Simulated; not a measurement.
# C4H3BrCl2O at 2 levels of theory: results, times and hardware

C4H3BrCl2O (SMILES C=COC(Cl)=C(Cl)Br) has 11 atoms, and is taken here as neutral and with spin multiplicity 1. A run at the r²SCAN-D4/def2-SVP level (153 basis functions) finished in 1.9 s, on 4 threads of an Arm Neoverse V2. Every run below took under ten seconds.

Neighbour distances include: C–Br 1.89 Å, C–Cl 1.71 to 1.74 Å, C–O 1.34 to 1.38 Å, C–C 1.32 to 1.34 Å. Single points, computed with an electronic-structure code. Hardware for each run: 4 threads of an Arm Neoverse V2.

| Method | Basis | Energy (hartree) | Wall time | Notes |
| --- | --- | --- | --- | --- |
| r²SCAN-D4 | def2-SVP (153 functions) | −3722.97638 | 1.9 s | no search from other starts |
| HF | STO-3G (64 functions) | −3678.93828 | 0.24 s |  |

No cost ratio is given, since the runs differ in settings.

The r²SCAN-D4/def2-SVP run was launched with `dft run input.yaml --threads 4 --pin off --max-ram 7830MiB --events-out events.jsonl --progress --plain --runs-dir runs`.

Times are wall-clock times, each measured once on a shared host, where other jobs can slow it. The times of the program are those of a development build of December 2026. Unless noted, its times include a search for a lower state from other starts. The results hold for the settings shown, and need not be converged.
